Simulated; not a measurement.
The cost of calculations on Ga2Se3

The system is a periodic cell of composition Ga2Se3. A run at the r²SCAN level (10 atoms, 8×8×2 k mesh) needed 9.3 min, on 1 thread of an Intel Xeon 6975P-C (Granite Rapids). Every run below took under ten minutes.

Cell: 10 atoms, edges of 3.793, 3.793 and 18.630 Å, angles of 90°, 90° and 60°, 23.21 Å³ per atom. Single points with forces, stress, bands on a path, DOS, Bader charges, populations and fields on a grid, computed with an electronic-structure code. Settings: an 8×8×2 k mesh; no spin polarisation. Hardware for each run: 1 thread of an Intel Xeon 6975P-C (Granite Rapids).

Method      Basis        Gap (eV)  Pressure (GPa)  Largest force (eV/Å)  Wall time
PBE-D3(BJ)  PAW, 420 eV  0.78      0.0             0.004                 7.1 min
r²SCAN      PAW, 500 eV  1.25      0.0             0.332                 9.3 min

No cost ratio is given, since the runs differ in settings.

The r²SCAN run was launched with:
    dft run input.yaml --threads 1 --pin off --max-ram 2560MiB --backend cpu --events-out ev --progress --plain --runs-dir out

Times are wall-clock times, each measured once on a shared host, where other jobs can slow it. The program was a development build of December 2026, and later builds may differ in speed. Gaps are read on the k mesh, which can miss the band edges. Results belong to these settings; their convergence is not shown here.
